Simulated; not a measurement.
# How long does CCSD(T) take for C3H6Ge?

C3H6Ge (SMILES C=[C]1[CH2][GeH2]1) has 10 atoms, and is taken here as neutral and with spin multiplicity 1. A run at the CCSD(T)/def2-TZVPP level (225 basis functions) finished in 1.8 min, on 4 threads of an Arm Neoverse V1. Every run below took under five minutes.

Neighbour distances: Ge–C 1.91 to 1.97 Å, C–C 1.32 to 1.49 Å, Ge–H 1.52 Å, C–H 1.08 to 1.09 Å. Single points, run with an electronic-structure code. Each run used 4 threads of an Arm Neoverse V1.

| Method | Basis | Energy (hartree) | Correlation energy (hartree) | HOMO–LUMO gap (eV) | Dipole (D) | Wall time | Notes |
| --- | --- | --- | --- | --- | --- | --- | --- |
| LDA | def2-TZVPP (225 functions) | −2190.61331 | – | 4.39 | – | 1.1 s |  |
| revPBE-D4 | def2-TZVPP (225 functions) | −2194.71575 | – | 4.45 | – | 1.7 s |  |
| B97M-V | def2-TZVPP (225 functions) | −2194.50367 | – | 4.91 | – | 7.5 s |  |
| r²SCAN-D4 | def2-TZVPP (225 functions) | −2194.80412 | – | 4.86 | 0.25 | 4.3 s | also forces |
| HSE06-D4 | def2-TZVPP (225 functions) | −2194.47478 | – | 5.71 | – | 2.8 s |  |
| LC-ωPBE | def2-TZVPP (225 functions) | −2194.52739 | – | 11.37 | – | 2.3 s |  |
| PBE0-D4 | def2-TZVPP (225 functions) | −2194.48193 | – | 6.49 | – | 2.3 s |  |
| PBE-QIDH | def2-TZVPP (225 functions) | −2194.12782 | – | – | – | 5.5 s | 12 frozen orbitals |
| MP2 | def2-QZVPP (440 functions) | −2193.50209 | −1.04635 | – | – | 29 s | 12 frozen orbitals |
| RPA@PBE | def2-TZVPP (225 functions) | −2193.57518 | −1.22200 | – | – | 6.0 s | 12 frozen orbitals |
| CCSD(T) | def2-TZVPP (225 functions) | −2193.22456 | −0.81589 | – | – | 1.8 min | 12 frozen orbitals |

On like hardware and at like settings, PBE-QIDH/def2-TZVPP took about 5.0 times as long as LDA/def2-TZVPP, RPA@PBE/def2-TZVPP about 5.5 times and CCSD(T)/def2-TZVPP about 98 times. No ratio to LDA/def2-TZVPP is drawn for r²SCAN-D4/def2-TZVPP or MP2/def2-QZVPP, since the runs differ in settings.

The CCSD(T)/def2-TZVPP run was launched with `dft run in.yaml --threads 4 --pin off --events-out ev --progress --plain --max-ram 10444MiB`.

Times are wall-clock times, each measured once on a shared host, where other jobs can slow it. The program was a development build of December 2026, and later builds may differ in speed. Unless noted, its times include a search for a lower state from other starts. Results belong to these settings; their convergence is not shown here.
